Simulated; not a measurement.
# What HF and r²SCAN cost for CH3ClSiSn

CH3ClSiSn (SMILES C[Si]#[Sn][Cl]) has 7 atoms, and is taken here as neutral and with spin multiplicity 1. A run at the r²SCAN-D4/def2-SVP level (91 basis functions) finished in 2.8 s, on 1 thread of an Arm Neoverse V1. Every run below took under ten seconds.

Neighbour distances: Sn–Cl 2.42 Å, Sn–Si 2.44 Å, Si–C 1.92 Å, C–H 1.09 Å. Single points, run with an electronic-structure code. Each run used 1 thread of an Arm Neoverse V1.
- r²SCAN-D4 (def2-SVP, 91 functions; no search from other starts; core potential): 2.8 s; energy −1003.61329 hartree
- HF (STO-3G, 53 functions): 0.91 s; energy −6742.56725 hartree

No ratio is drawn from the two times, since the runs differ in settings.

The r²SCAN-D4/def2-SVP run was launched with `dft run input.yaml --threads 1 --pin off --max-ram 2610MiB --events-out events.jsonl --progress --plain --runs-dir runs`.

Times are wall-clock times, each measured once on a shared host, where other jobs can slow it. The times of the program are those of a development build of December 2026. Unless noted, its times include a search for a lower state from other starts. Results belong to these settings; their convergence is not shown here.
